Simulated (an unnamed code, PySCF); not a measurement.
# C5H8Cl2 at 3 levels of theory: results, times and hardware

C5H8Cl2 (SMILES CC(=CCCl)CCl) has 15 atoms, and is taken here as neutral and with spin multiplicity 1.

Neighbour distances: C–Cl 1.80 to 1.81 Å, C–C 1.33 to 1.50 Å, C–H 1.08 to 1.09 Å. Single points, run with the unnamed code. Each run used 4 threads of an Arm Neoverse V1.

| Method | Basis | Energy (hartree) | Wall time | Notes |
| --- | --- | --- | --- | --- |
| r²SCAN-D4 | def2-SVP (146 functions) | −1115.11975 | 1.9 s | no search from other starts |
| HF | STO-3G (51 functions) | −1100.82375 | 0.22 s |  |

No cost ratio is given, since the runs differ in settings.

Neighbour distances: C–Cl 1.80 to 1.81 Å, C–C 1.33 to 1.50 Å, C–H 1.08 to 1.09 Å. TDDFT calculation with polarisability and fields on a grid, computed with PySCF 2.14.0 (with in-house routines). Settings: def2-SVPD (218 functions); density fitting; PBE0 (6 singlets and 2 triplets). Result: lowest singlet excitation 5.57 eV, HOMO–LUMO gap 6.33 eV.

The r²SCAN-D4/def2-SVP run was launched with `dft run input.yaml --threads 4 --pin off --max-ram 7830MiB --events-out events.jsonl --progress --plain --runs-dir runs`.

Times are wall-clock times, each measured once on a shared host, where other jobs can slow it. The unnamed code was a development build of December 2026, and later builds may differ in speed. Unless noted, its times include a search for a lower state from other starts. The results hold for the settings shown, and need not be converged.
